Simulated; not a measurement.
# How long does CCSD(T) take for CH6O2Si2?

CH6O2Si2 (SMILES O=C([SiH3])O[SiH3]) has 11 atoms, and is taken here as neutral and with spin multiplicity 1. A run at the CCSD(T)/def2-TZVPP level (261 basis functions) needed 2.7 min, on 4 threads of an Arm Neoverse V1. Every run below took under five minutes.

Neighbour distances: Si–O 1.70 Å, Si–C 1.92 Å, C–O 1.21 to 1.34 Å, Si–H 1.48 Å. Single points, run with an electronic-structure code. Each run used 4 threads of an Arm Neoverse V1.

| Method | Basis | Energy (hartree) | Correlation energy (hartree) | HOMO–LUMO gap (eV) | Dipole (D) | Wall time | Notes |
| --- | --- | --- | --- | --- | --- | --- | --- |
| PBE-D4 | def2-TZVPP (261 functions) | −770.76932 | – | 4.51 | 1.32 | 2.5 s | also forces |
| r²SCAN-D4 | def2-TZVPP (261 functions) | −771.12847 | – | 4.99 | 1.39 | 5.0 s | also forces |
| PBE0-D4 | def2-TZVPP (261 functions) | −770.82596 | – | 7.06 | – | 3.4 s |  |
| ωB97M-V | def2-TZVPP (261 functions) | −771.16762 | – | 11.58 | 1.47 | 13 s | also forces |
| ωB97X-V | def2-TZVPP (261 functions) | −771.12435 | – | 11.78 | – | 8.5 s |  |
| B2PLYP | def2-TZVPP (261 functions) | −770.90519 | – | – | – | 6.0 s | 13 frozen orbitals |
| MP2 | def2-QZVPP (491 functions) | −770.05594 | −0.93357 | – | – | 26 s | 13 frozen orbitals |
| CCSD(T) | def2-TZVPP (261 functions) | −770.04152 | −0.94625 | – | – | 2.7 min | 13 frozen orbitals |

With matching settings and hardware, r²SCAN-D4/def2-TZVPP took about 2.0 times as long as PBE-D4/def2-TZVPP, and ωB97M-V/def2-TZVPP about 5.1 times. No ratio to PBE-D4/def2-TZVPP is drawn for the other higher levels, since the runs differ in settings.

The CCSD(T)/def2-TZVPP run was launched with `dft run in.yaml --threads 4 --pin off --events-out ev --progress --plain --max-ram 10444MiB`.

Each time is the wall time of a single run on a shared host, where other jobs can slow it. The program was a development build of December 2026, and later builds may differ in speed. Unless noted, its times include a search for a lower state from other starts. The results hold for the settings shown, and need not be converged.
